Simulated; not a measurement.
# C5H4ClNO: results and run times by method

C5H4ClNO (SMILES C=Cc1ncc(Cl)o1) has 12 atoms, and is taken here as neutral and with spin multiplicity 1. A run at the CCSD(T)/def2-SVP level (136 basis functions) finished in 76 s, on 2 threads of an Intel Xeon at 2.5 GHz (Skylake/Cascade Lake). Every run below took under five minutes.

Neighbour distances include: C–Cl 1.70 Å, C–O 1.36 to 1.37 Å, C–N 1.30 to 1.38 Å, C–C 1.34 to 1.45 Å. Single points, run with an electronic-structure code. Each run used 2 threads of an Intel Xeon at 2.5 GHz (Skylake/Cascade Lake).
- MP2 (def2-TZVPP, 315 functions; 12 frozen orbitals): 38 s; energy −781.96494 hartree, correlation energy −1.39863 hartree
- CCSD(T) (def2-SVP, 136 functions; 12 frozen orbitals): 76 s; energy −781.25053 hartree, correlation energy −1.21105 hartree

No ratio is drawn from the two times, since the runs differ in settings.

Another geometry was used too. Neighbour distances include: C–Cl 1.69 Å, C–O 1.35 to 1.36 Å, C–N 1.30 to 1.36 Å, C–C 1.33 to 1.44 Å. Single point, computed with an electronic-structure code. Settings: def2-SVP (136 functions); no search from other starts. r²SCAN-D4 took 5.4 s on 2 threads of an Intel Xeon at 2.5 GHz (Skylake/Cascade Lake). Result: energy −782.48529 hartree, HOMO–LUMO gap 3.68 eV.

The CCSD(T)/def2-SVP run was launched with `dft run input.yaml --threads 2 --pin off --max-ram 5220MiB --events-out events.jsonl --progress --plain --runs-dir runs`.

Times are wall-clock times, each measured once on a host shared with other jobs, which makes it rough. The times of the program are those of a development build of December 2026. Unless noted, its times include a search for a lower state from other starts. The results hold for the settings shown, and need not be converged.
